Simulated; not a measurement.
# The cost of calculations on PtSi47C48

The system is a supercell of composition PtSi47C48 with a charge of +1 per cell. A run at the HSE06 level (96 atoms, 1×1×1 shifted k mesh) finished in 2.3 min, on one NVIDIA H100 GPU and 2 threads of an AMD EPYC 7R13 (Zen 3).

Cell: 96 atoms, edges of 9.234, 10.663 and 10.076 Å, angles of 90°, 10.33 Å³ per atom. Single point with forces, populations and analysis of states, computed with an electronic-structure code. Settings: plane waves to 420 eV with PAW; a 1×1×1 shifted k mesh; spin-polarised; symmetry off. HSE06 took 2.3 min on one NVIDIA H100 GPU and 2 threads of an AMD EPYC 7R13 (Zen 3). Result: largest force 0.153 eV/Å.

At one k point in this cell, the results of HSE06 may be off.

Starting cell: 96 atoms, edges of 9.234, 10.663 and 10.076 Å, angles of 90°, 10.33 Å³ per atom. Its atoms' positions may differ from those above. Relaxation of the atoms, run with an electronic-structure code. Further output: populations. Settings: plane waves to 420 eV with PAW; a 1×1×1 shifted k mesh; spin-polarised; symmetry off. PBEsol took 40 s on one NVIDIA H100 GPU and 2 threads of an AMD EPYC 7R13 (Zen 3). Result: gap 0.15 eV, net moment 1.00 μB.

The HSE06 run was launched with `dft run in.yaml --threads 2 --pin off --max-ram 30400MiB --runs-dir r --events-out ev --progress --plain --backend cuda --devices 0, --max-vram 18GiB`.

Times are wall-clock times, each measured once on a host shared with other jobs, which makes it rough. Other jobs may have used the GPU too. The times of the program are those of a development build of December 2026. With spin, its times can include a search for a lower state. Gaps lie between the cell's highest filled and lowest empty level on the k mesh. Results belong to these settings; their convergence is not shown here.
